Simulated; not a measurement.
# CH5O3Ta at 2 levels of theory: results, times and hardware

CH5O3Ta has 10 atoms, and is taken here with a charge of +1 and with spin multiplicity 2. A run at the r²SCAN50/def2-TZVP level (194 basis functions) finished in 41 s, on 4 threads of an Arm Neoverse V1. Every run below took under a minute.

Neighbour distances: Ta–O 1.72 to 1.91 Å, Ta–C 2.16 Å, O–H 0.96 Å, C–H 1.09 Å. Single points, computed with an electronic-structure code. Settings: core potential. Each one ran with 4 threads of an Arm Neoverse V1.

| Method | Basis | Energy (hartree) | Wall time | Notes |
| --- | --- | --- | --- | --- |
| B97M-V | def2-mTZVPP (152 functions) | −323.64615 | 30 s | restricted open-shell |
| r²SCAN50 | def2-TZVP (194 functions) | −323.43251 | 41 s | unrestricted; also forces |

No ratio is drawn from the two times, since the runs differ in settings.

The r²SCAN50/def2-TZVP run was launched with `dft run in.yaml --threads 4 --pin off --events-out ev --progress --plain --max-ram 10444MiB`.

Each time is the wall time of a single run on a host shared with other jobs, which makes it rough. The program was a development build of December 2026, and later builds may differ in speed. Unless noted, its times include a search for a lower state from other starts. Results belong to these settings; their convergence is not shown here.
